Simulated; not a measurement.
The cost of calculations on CH8BN

CH8BN has 11 atoms, and is taken here as neutral and with spin multiplicity 1. A geometry optimisation at the PBE0-D4/def2-mTZVP level (81 basis functions) finished in 9.5 s, on 2 threads of an Arm Neoverse V2. Every run below took under a minute.

Neighbour distances at the start: B–N 1.46 Å, N–H 1.01 Å, C–H 1.08 to 1.09 Å, B–H 1.19 Å. No bond of normal length joins BNH4 and CH4, which come within 2.29 Å. Geometry optimisation, computed with an electronic-structure code. Settings: def2-mTZVP (81 functions). PBE0-D4 took 9.5 s on 2 threads of an Arm Neoverse V2. Result: energy −122.42471 hartree, dipole 2.00 D.

Neighbour distances at the start: B–N 1.47 Å, N–H 1.01 Å, C–H 1.09 to 1.10 Å, B–H 1.20 Å. No bond of normal length joins BNH4 and CH4, which come within 2.22 Å. Geometry optimisation, run with an electronic-structure code. Settings: 6-31G* (61 functions). r²SCAN took 10 s on 1 thread of an Intel Xeon 6975P-C (Granite Rapids). Result: energy −122.45345 hartree, dipole 2.12 D.

The PBE0-D4/def2-mTZVP run was launched with:
    dft run input.yaml --threads 2 --pin off --max-ram 3072MiB --backend cpu --events-out ev --progress --plain --runs-dir out

Times are wall-clock times, each measured once on a shared host, where other jobs can slow it. The times of the program are those of a development build of December 2026. Unless noted, its times include a search for a lower state from other starts. The results hold for the settings shown, and need not be converged.
